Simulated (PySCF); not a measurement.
The cost of calculations on C5H9NO

C5H9NO (SMILES CC=CCNC=O) has 16 atoms, and is taken here as neutral and with spin multiplicity 1. An NMR calculation at the ωB97X-D/pcSseg-1 level (164 basis functions) finished in 41 s in PySCF, on 1 thread of an Intel Xeon Platinum 8488C (Sapphire Rapids). Every run below took under a minute.

Neighbour distances include: C–O 1.21 Å, C–N 1.34 to 1.45 Å, C–C 1.32 to 1.50 Å, N–H 1.01 Å. NMR calculations, run with PySCF 2.14.0 (with in-house routines). Settings: density fitting. Each one ran with 1 thread of an Intel Xeon Platinum 8488C (Sapphire Rapids).

Method     Basis                     Mean C shielding (ppm)  Mean H shielding (ppm)  HOMO–LUMO gap (eV)  Wall time  Notes
CAM-B3LYP  6-31G* (116 functions)    104.0                   28.40                   10.07               31 s       also field gradients
ωB97X-D    pcSseg-1 (164 functions)  86.8                    27.63                   11.05               41 s

No ratio is drawn from the two times, since the runs differ in settings.

Times are wall-clock times, each measured once on a shared host, where other jobs can slow it. Results belong to these settings; their convergence is not shown here.
